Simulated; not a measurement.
# Na32H32F at 2 levels of theory: results, times and hardware

The system is a supercell of composition Na32H32F. A run at the HSE06 level (65 atoms, 1×1×1 shifted k mesh) finished in 4.5 min, on 7 threads of an Arm Neoverse V2.

Cell: 65 atoms, edges of 9.586 Å, angles of 90°, 13.55 Å³ per atom. Single point with forces, populations and analysis of states, computed with an electronic-structure code. Settings: plane waves to 420 eV with PAW; a 1×1×1 shifted k mesh; spin-polarised; symmetry off. HSE06 took 4.5 min on 7 threads of an Arm Neoverse V2. Result: gap 2.44 eV, largest force 0.055 eV/Å, net moment 1.00 μB.

Starting cell: 65 atoms, edges of 9.586 Å, angles of 90°, 13.55 Å³ per atom. Its atoms' positions may differ from those above. Relaxation of the atoms, computed with an electronic-structure code. Further output: populations. Settings: plane waves to 420 eV with PAW; a 1×1×1 shifted k mesh; spin-polarised; symmetry off. PBEsol took 5.5 min on 7 threads of an Arm Neoverse V2. Result: gap 1.00 eV, net moment 1.00 μB.

The HSE06 run was launched with `dft run in.yaml --threads 7 --pin off --max-ram 13300MiB --runs-dir r --events-out ev --progress --plain`.

Each time is the wall time of a single run on a shared host, where other jobs can slow it. The times of the program are those of a development build of December 2026. With spin, its times can include a search for a lower state. Gaps lie between the cell's highest filled and lowest empty level on the k mesh. Results belong to these settings; their convergence is not shown here.
